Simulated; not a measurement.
# Timings for Ga3Sn: PBE and r²SCAN

The system is a crystal of composition Ga3Sn. A relaxation of cell and atoms at the r²SCAN level (4 atoms, 14×14×14 k mesh) needed 3.1 min, on 1 thread of a virtual AMD Turin (Zen 5). Every run below took under five minutes.

Starting cell: 4 atoms, space group I4/mmm, edges of 5.111 Å, angles of 127.1°, 127.1° and 78.2°, 20.59 Å³ per atom. Relaxations of cell and atoms, run with an electronic-structure code. Settings: a 14×14×14 k mesh; no spin polarisation.

| Method | Basis | Relaxed volume (Å³/atom) | Gap (eV) | Wall time | Hardware |
| --- | --- | --- | --- | --- | --- |
| PBE | PAW, 420 eV | 21.60 | none | 4.8 min | 1 thread, Arm Neoverse V1 |
| r²SCAN | PAW, 500 eV | 20.56 | none | 3.1 min | 1 thread, virtual AMD Turin (Zen 5) |

No ratio is drawn from the two times, since the runs differ in hardware and settings.

The r²SCAN run was launched with `dft run input.yaml --threads 1 --pin off --max-ram 3072MiB --backend cpu --events-out ev --progress --plain --runs-dir out`.

Each time is the wall time of a single run on a shared host, where other jobs can slow it. The times of the program are those of a development build of December 2026. Results belong to these settings; their convergence is not shown here.
